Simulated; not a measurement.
# How long does PBE0 take for MoPt3?

MoPt3 has 4 atoms, and is taken here with a charge of −1 and with spin multiplicity 2. A run at the PBE0-D4/def2-TZVPD level (169 basis functions) needed 11 s, on 4 threads of an Arm Neoverse V2, building on an earlier run. Every run below took under a minute.

Neighbour distances: Mo–Pt 2.24 Å. Single points, computed with an electronic-structure code. Settings: def2-TZVPD (169 functions); unrestricted; no search from other starts; core potential; started from an earlier run. Hardware for each run: 4 threads of an Arm Neoverse V2.
- PBE-D4: 6.5 s; energy −426.59987 hartree
- r²SCAN-D4: 15 s; energy −426.58958 hartree
- PBE0-D4: 11 s; energy −426.31847 hartree

No ratio to PBE-D4 is drawn for r²SCAN-D4 or PBE0-D4, because of a start from an earlier run.

The PBE0-D4 run was launched with `dft run in.yaml --threads 4 --pin off --events-out ev --progress --plain --max-ram 3916MiB`.

Each time is the wall time of a single run on a host shared with other jobs, which makes it rough. The times of the program are those of a development build of December 2026. Results belong to these settings; their convergence is not shown here.
